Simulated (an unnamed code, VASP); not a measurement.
# How long does r²SCAN take for CdSi?

The system is a crystal of composition CdSi. A relaxation of cell and atoms at the r²SCAN level (2 atoms, 11×11×11 k mesh) needed 13 s in the unnamed code, on 2 threads of an Intel Xeon Platinum 8488C (Sapphire Rapids), building on an earlier run.

Starting cell: 2 atoms, space group Fm-3m, edges of 3.673 Å, angles of 60°, 17.52 Å³ per atom. Relaxation of cell and atoms, run with the unnamed code. Further output: DOS, Bader charges, populations and fields on a grid. Settings: plane waves to 500 eV with PAW; an 11×11×11 k mesh; no spin polarisation; started from an earlier run. r²SCAN took 13 s on 2 threads of an Intel Xeon Platinum 8488C (Sapphire Rapids). Result: relaxed volume 20.92 Å³/atom, no gap.

Starting cell: 2 atoms, space group Fm-3m, edges of 3.818 Å, angles of 60°, 19.68 Å³ per atom. Relaxation of cell and atoms, computed with VASP 6.6.1. Settings: plane waves to 500 eV with PAW (Cd, Si); a 6×6×6 k mesh; no spin polarisation; PBE. Result: relaxed volume 21.34 Å³/atom, no gap.

The r²SCAN run was launched with `dft run input.yaml --threads 2 --pin off --max-ram 3584MiB --backend cpu --events-out ev --progress --plain --runs-dir out`.

Each time is the wall time of a single run on a shared host, where other jobs can slow it. The times of the unnamed code are those of a development build of December 2026. The results hold for the settings shown, and need not be converged.
